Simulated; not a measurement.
# C4H6FN: results and run times by method

C4H6FN (SMILES C=C(N)C(=C)F) has 12 atoms, and is taken here as neutral and with spin multiplicity 1. A run at the CCSD(T)/def2-SVP level (114 basis functions) needed 20 s, on 2 threads of an Arm Neoverse V2. Every run below took under a minute.

Neighbour distances include: C–F 1.34 Å, C–N 1.40 Å, C–C 1.34 to 1.48 Å, N–H 1.02 Å. Single points, computed with an electronic-structure code. Each one ran with 2 threads of an Arm Neoverse V2.
- MP2 (def2-TZVPP, 270 functions; 6 frozen orbitals): 9.9 s; energy −310.03279 hartree, correlation energy −1.10063 hartree
- CCSD(T) (def2-SVP, 114 functions; 6 frozen orbitals): 20 s; energy −309.52887 hartree, correlation energy −0.95863 hartree

No ratio is drawn from the two times, since the runs differ in settings.

Another geometry was used too. Neighbour distances include: C–F 1.35 Å, C–N 1.39 Å, C–C 1.33 to 1.47 Å, N–H 1.01 Å. Single point, run with an electronic-structure code. Settings: def2-SVP (114 functions); no search from other starts. r²SCAN-D4 took 2.4 s on 2 threads of an Arm Neoverse V2. Result: energy −310.18718 hartree, HOMO–LUMO gap 3.91 eV.

The CCSD(T)/def2-SVP run was launched with `dft run input.yaml --threads 2 --pin off --max-ram 5220MiB --events-out events.jsonl --progress --plain --runs-dir runs`.

Each time is the wall time of a single run on a host shared with other jobs, which makes it rough. The times of the program are those of a development build of December 2026. Unless noted, its times include a search for a lower state from other starts. Results belong to these settings; their convergence is not shown here.
